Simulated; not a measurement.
# What PBE and HSE06 cost for BeGa11O17

The system is a supercell of composition BeGa11O17 with a charge of +1 per cell. A run at the HSE06 level (29 atoms, 1×1×1 shifted k mesh) finished in 22 s, on 8 threads of an AMD EPYC 7R13 (Zen 3). Every run below took under a minute.

Cell: 29 atoms, edges of 9.250, 5.877 and 6.416 Å, angles of 103.3°, 103.9° and 90°, 11.34 Å³ per atom. Single points with forces, run with an electronic-structure code. Settings: no spin polarisation. Each one ran with 8 threads of an AMD EPYC 7R13 (Zen 3).
- LDA (plane waves to 420 eV with PAW (an earlier set); 1×1×1 shifted mesh): 2.5 s; gap 3.88 eV, largest force 0.421 eV/Å
- PBE (plane waves to 420 eV with PAW (an earlier set); 2×2×2 shifted mesh): 5.8 s; gap 3.30 eV, largest force 0.051 eV/Å
- r²SCAN (plane waves to 500 eV with PAW (an earlier set); 1×1×1 shifted mesh): 4.6 s; gap 4.58 eV, largest force 0.335 eV/Å
- HSE06 (plane waves to 420 eV with PAW (an earlier set); 1×1×1 shifted mesh): 22 s; gap 5.83 eV, largest force 0.412 eV/Å

With matching settings and hardware, HSE06 took about 8.9 times as long as LDA. No ratio to LDA is drawn for r²SCAN, since the runs differ in settings. From LDA to HSE06 the gap goes from 3.88 to 5.83 eV. At one k point in this cell, the results of HSE06 may be off.

The HSE06 run was launched with `dft run input.yaml --threads 8 --pin off --max-ram 18841MiB --backend cpu --events-out ev --progress --plain --runs-dir out`.

Times are wall-clock times, each measured once on a shared host, where other jobs can slow it. The program was a development build of December 2026, and later builds may differ in speed. Gaps lie between the cell's highest filled and lowest empty level on the k mesh. The 1×1×1 mesh is coarse, and a denser one would cost more. Results belong to these settings; their convergence is not shown here.
